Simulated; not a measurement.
AlSiNH2ClF at 2 levels of theory: results, times and hardware

AlSiNH2ClF has 7 atoms, and is taken here as neutral and with spin multiplicity 1. A run at the r²SCAN-D4/def2-SVP level (92 basis functions) needed 5.1 s, on 1 thread of an Intel Xeon at 2.5 GHz (Skylake/Cascade Lake). Every run below took under ten seconds.

Neighbour distances include: Si–Cl 2.44 Å, Al–Cl 2.17 Å, Al–Si 2.83 Å, Al–F 1.66 Å. Single points, computed with an electronic-structure code. Hardware for each run: 1 thread of an Intel Xeon at 2.5 GHz (Skylake/Cascade Lake).

Method     Basis                    Energy (hartree)  Wall time  Notes
r²SCAN-D4  def2-SVP (92 functions)  −1147.50106       5.1 s      no search from other starts
HF         STO-3G (39 functions)    −1132.30035       0.74 s

No cost ratio is given, since the runs differ in settings.

The r²SCAN-D4/def2-SVP run was launched with:
    dft run input.yaml --threads 1 --pin off --max-ram 2610MiB --events-out events.jsonl --progress --plain --runs-dir runs

Times are wall-clock times, each measured once on a shared host, where other jobs can slow it. The program was a development build of December 2026, and later builds may differ in speed. Unless noted, its times include a search for a lower state from other starts. The results hold for the settings shown, and need not be converged.
